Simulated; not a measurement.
# What r²SCAN and PBE0 cost for C3H2FNSe

C3H2FNSe (SMILES Fc1cc[se]n1) has 8 atoms, and is taken here as neutral and with spin multiplicity 3, which need not be its ground state. A run at the PBE0/def2-SVPD level (160 basis functions) finished in 44 s, on 2 threads of an Intel Xeon at 2.7 GHz.

Neighbour distances include: N–Se 1.80 Å, C–Se 1.85 Å, C–F 1.32 Å, C–N 1.29 Å. Single point, run with an electronic-structure code. Settings: def2-SVPD (160 functions); unrestricted. PBE0 took 44 s on 2 threads of an Intel Xeon at 2.7 GHz. Result: energy −2670.44850 hartree.

Another geometry was used too. Neighbour distances include: N–Se 1.77 Å, C–Se 1.85 Å, C–F 1.33 Å, C–N 1.30 Å. Single point, run with an electronic-structure code. Settings: def2-SVP (112 functions); unrestricted; no search from other starts. r²SCAN-D4 took 6.3 s on 2 threads of an Intel Xeon at 2.7 GHz. Result: energy −2670.86237 hartree.

The PBE0/def2-SVPD run was launched with `dft run input.yaml --threads 2 --pin off --max-ram 4350MiB --events-out events.jsonl --progress --plain --runs-dir runs`.

Each time is the wall time of a single run on a host shared with other jobs, which makes it rough. The program was a development build of December 2026, and later builds may differ in speed. Unless noted, its times include a search for a lower state from other starts. The results hold for the settings shown, and need not be converged.
